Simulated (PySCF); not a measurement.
# C2H10GeOSi2 at 2 levels of theory: results, times and hardware

C2H10GeOSi2 (SMILES CC(=O)[SiH]([SiH3])[GeH3]) has 16 atoms, and is taken here as neutral and with spin multiplicity 1. An NMR calculation at the PBE0/pcSseg-1 level (190 basis functions) needed 98 s in PySCF, on 1 thread of an Intel Xeon at 2.5 GHz. Every run below took under five minutes.

Neighbour distances include: Ge–Si 2.38 Å, Si–Si 2.35 Å, Si–C 1.95 Å, C–O 1.21 Å. NMR calculations, computed with PySCF 2.14.0 (with in-house routines). Settings: pcSseg-1 (190 functions); density fitting. Each run used 1 thread of an Intel Xeon at 2.5 GHz.

| Method | Mean C shielding (ppm) | Mean H shielding (ppm) | HOMO–LUMO gap (eV) | Wall time | Notes |
| --- | --- | --- | --- | --- | --- |
| CAM-B3LYP | 39.9 | 28.03 | 8.25 | 2.0 min |  |
| PBE0 | 42.3 | 27.85 | 5.70 | 98 s | continuum solvent, benzene |

No cost ratio is given, since the runs differ in settings.

Each time is the wall time of a single run on a host shared with other jobs, which makes it rough. Results belong to these settings; their convergence is not shown here.
